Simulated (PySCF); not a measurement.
# C2H10BNSi at 5 levels of theory: results, times and hardware

C2H10BNSi (SMILES CB(C)[SiH2]N) has 15 atoms, and is taken here as neutral and with spin multiplicity 1. An NMR calculation at the B3LYP/pcSseg-1 level (142 basis functions) needed 10 s in PySCF, on 1 thread of an Arm Neoverse V1. Every run below took under a minute.

Neighbour distances include: Si–N 1.75 Å, B–Si 2.03 Å, B–C 1.56 to 1.57 Å, Si–H 1.50 to 1.51 Å. NMR calculations, computed with PySCF 2.14.0 (with in-house routines). Settings: pcSseg-1 (142 functions); density fitting. Each one ran with 1 thread of an Arm Neoverse V1.

| Method | Mean C shielding (ppm) | Mean H shielding (ppm) | HOMO–LUMO gap (eV) | Wall time |
| --- | --- | --- | --- | --- |
| BLYP | 153.2 | 29.63 | 3.56 | 17 s |
| PBE | 156.8 | 29.39 | 3.49 | 17 s |
| B3LYP | 157.8 | 29.70 | 5.42 | 10 s |
| PBE0 | 162.2 | 29.53 | 5.82 | 12 s |
| ωB97X-D | 163.8 | 29.71 | 9.58 | 16 s |

At the same numerical settings on the same kind of machine, PBE0 took about 0.67 times as long as PBE. A ratio under one can come from fewer iterations or a quieter host. No ratio to PBE is drawn for ωB97X-D, because of possibly different loads on the hosts.

Times are wall-clock times, each measured once on a shared host, where other jobs can slow it. Results belong to these settings; their convergence is not shown here.
